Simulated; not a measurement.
# CH3BFNO at 2 levels of theory: results, times and hardware

CH3BFNO (SMILES OC=NBF) has 8 atoms, and is taken here as neutral and with spin multiplicity 3, which need not be its ground state. A run at the HSE06/cc-pVTZ level (192 basis functions) took 12 s, on 2 threads of an Arm Neoverse V2.

Neighbour distances include: C–O 1.34 Å, B–F 1.33 Å, C–N 1.24 Å, B–N 1.39 Å. Single point, run with an electronic-structure code. Settings: cc-pVTZ (192 functions); unrestricted; density fitting. HSE06 took 12 s on 2 threads of an Arm Neoverse V2. Result: energy −294.24295 hartree.

Another geometry was used too. Neighbour distances include: C–O 1.50 Å, B–F 1.50 Å, C–N 1.39 Å, B–N 1.55 Å. The geometry need not be a minimum. Single point with forces, run with an electronic-structure code. Settings: 6-31++G** (108 functions); unrestricted. B97M-V took 30 s on 2 threads of an Arm Neoverse V2. Result: energy −294.37393 hartree, dipole 1.46 D.

The HSE06/cc-pVTZ run was launched with `dft run in.yaml --threads 2 --pin off --events-out ev --progress --plain --max-ram 4352MiB`.

Each time is the wall time of a single run on a shared host, where other jobs can slow it. The times of the program are those of a development build of December 2026. Unless noted, its times include a search for a lower state from other starts. Results belong to these settings; their convergence is not shown here.
